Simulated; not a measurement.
# GaSi2H4F at 2 levels of theory: results, times and hardware

GaSi2H4F has 8 atoms, and is taken here as neutral and with spin multiplicity 1. A run at the r²SCAN-D4/def2-SVP level (102 basis functions) needed 0.94 s, on 2 threads of an Intel Xeon 6975P-C (Granite Rapids).

Neighbour distances: Ga–Si 2.79 Å, Ga–F 1.87 Å, Si–Si 2.21 Å, Si–H 1.48 Å. No bond of normal length joins GaSi2H2F, H and H, which come within 0.82 Å. Single points, run with an electronic-structure code. Each one ran with 2 threads of an Intel Xeon 6975P-C (Granite Rapids).

| Method | Basis | Energy (hartree) | HOMO–LUMO gap (eV) | Wall time | Notes |
| --- | --- | --- | --- | --- | --- |
| r²SCAN-D4 | def2-SVP (102 functions) | −2605.37960 | 1.22 | 0.94 s | no search from other starts |
| HF | STO-3G (45 functions) | −2572.16200 | – | 0.62 s |  |

No cost ratio is given, since the runs differ in settings.

The r²SCAN-D4/def2-SVP run was launched with `dft run input.yaml --threads 2 --pin off --max-ram 4350MiB --events-out events.jsonl --progress --plain --runs-dir runs`.

Each time is the wall time of a single run on a host shared with other jobs, which makes it rough. The times of the program are those of a development build of December 2026. Unless noted, its times include a search for a lower state from other starts. The results hold for the settings shown, and need not be converged.
